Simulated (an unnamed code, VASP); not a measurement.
# Cd2ZnTe3: results and run times by method

The system is a crystal of composition Cd2ZnTe3. A relaxation of cell and atoms at the r²SCAN+rVV10 level (6 atoms, 4×4×6 k mesh) needed 4.6 min in the unnamed code, on 2 threads of an Arm Neoverse V1.

Starting cell: 6 atoms, space group Cmmm, edges of 8.691, 8.691 and 4.022 Å, angles of 90°, 90° and 142.5°, 30.79 Å³ per atom. Relaxation of cell and atoms, computed with the unnamed code. Further output: fields on a grid. Settings: plane waves to 500 eV with PAW; a 4×4×6 k mesh; no spin polarisation. r²SCAN+rVV10 took 4.6 min on 2 threads of an Arm Neoverse V1. Result: relaxed volume 31.07 Å³/atom, no gap.

The cell is the same as at the start above. Single point with forces, stress and fields on a grid, run with VASP 6.6.1. Settings: plane waves to 520 eV with PAW (Cd, Te, Zn); a 4×4×4 k mesh; no spin polarisation; PBEsol. Result: no gap, pressure 0.1 GPa, largest force 0.022 eV/Å.

The r²SCAN+rVV10 run was launched with `dft run input.yaml --threads 2 --pin off --max-ram 2211MiB --backend cpu --events-out ev --progress --plain --runs-dir out`.

Each time is the wall time of a single run on a shared host, where other jobs can slow it. The times of the unnamed code are those of a development build of December 2026. Results belong to these settings; their convergence is not shown here.
